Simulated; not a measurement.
# What HF and r²SCAN cost for C2H9SbSi

C2H9SbSi (SMILES C[CH]([SiH3])[SbH2]) has 13 atoms, and is taken here as neutral and with spin multiplicity 1. A run at the r²SCAN-D4/def2-SVP level (117 basis functions) took 1.3 s, on 2 threads of an Intel Xeon Gold 6455B (Sapphire Rapids). Every run below took under ten seconds.

Neighbour distances include: C–Sb 2.18 Å, Si–C 1.90 Å, C–C 1.52 Å, Sb–H 1.70 to 1.71 Å. Single points, computed with an electronic-structure code. Each run used 2 threads of an Intel Xeon Gold 6455B (Sapphire Rapids).
- r²SCAN-D4 (def2-SVP, 117 functions; no search from other starts; core potential): 1.3 s; energy −611.20025 hartree, HOMO–LUMO gap 5.45 eV
- HF (STO-3G, 55 functions): 0.36 s; energy −6617.01831 hartree

No cost ratio is given, since the runs differ in settings.

The r²SCAN-D4/def2-SVP run was launched with `dft run input.yaml --threads 2 --pin off --max-ram 5220MiB --events-out events.jsonl --progress --plain --runs-dir runs`.

Times are wall-clock times, each measured once on a host shared with other jobs, which makes it rough. The program was a development build of December 2026, and later builds may differ in speed. Unless noted, its times include a search for a lower state from other starts. The results hold for the settings shown, and need not be converged.
